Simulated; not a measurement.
# CH2ISi2 at 2 levels of theory: results, times and hardware

CH2ISi2 (SMILES [Si]=C[SiH]I) has 6 atoms, and is taken here as neutral and with spin multiplicity 2. A run at the r²SCAN-D4/def2-SVP level (86 basis functions) needed 3.9 s, on 2 threads of an Arm Neoverse V1. Every run below took under ten seconds.

Neighbour distances: Si–I 2.51 Å, Si–C 1.78 to 1.83 Å, Si–H 1.47 Å, C–H 1.09 Å. Single points, computed with an electronic-structure code. Settings: unrestricted. Each run used 2 threads of an Arm Neoverse V1.
- r²SCAN-D4 (def2-SVP, 86 functions; no search from other starts; core potential): 3.9 s; energy −915.75378 hartree
- HF (STO-3G, 52 functions): 4.2 s; energy −7460.38853 hartree

No cost ratio is given, since the runs differ in settings. ⟨S²⟩ of the unrestricted determinant reaches 1.28, against 0.75 for a pure spin state.

The r²SCAN-D4/def2-SVP run was launched with `dft run input.yaml --threads 2 --pin off --max-ram 4350MiB --events-out events.jsonl --progress --plain --runs-dir runs`.

Times are wall-clock times, each measured once on a shared host, where other jobs can slow it. The times of the program are those of a development build of December 2026. Unless noted, its times include a search for a lower state from other starts. Results belong to these settings; their convergence is not shown here.
